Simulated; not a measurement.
# The cost of calculations on C10BrCo3O9

C10BrCo3O9 has 23 atoms, and is taken here with a charge of −1 and with spin multiplicity 2. A run at the PBE0-D4/def2-TZVP level (772 basis functions) took 25 s, on one NVIDIA H100 GPU and 2 threads of an AMD EPYC 7R13 (Zen 3). Every run below took under a minute.

Neighbour distances: Co–Co 2.46 Å, C–Br 1.88 Å, Co–C 1.76 to 1.89 Å, C–O 1.16 Å. Single points, run with an electronic-structure code. Settings: def2-TZVP (772 functions); unrestricted; no search from other starts; density fitting. Each run used one NVIDIA H100 GPU and 2 threads of an AMD EPYC 7R13 (Zen 3).

| Method | Energy (hartree) | Wall time | Notes |
| --- | --- | --- | --- |
| PBE-D4 | −7779.34651 | 10 s | started from an earlier run |
| PBE0-D4 | −7779.14032 | 25 s |  |

No cost ratio is given, since the runs differ in settings. ⟨S²⟩ of the unrestricted determinant reaches 0.91, against 0.75 for a pure spin state.

The PBE0-D4 run was launched with `dft run in.yaml --threads 2 --pin off --events-out ev --progress --plain --max-ram 22528MiB --backend cuda --devices 0, --max-vram 18GiB`.

Each time is the wall time of a single run on a host shared with other jobs, which makes it rough. Other jobs may have used the GPU too. The times of the program are those of a development build of December 2026. The results hold for the settings shown, and need not be converged.
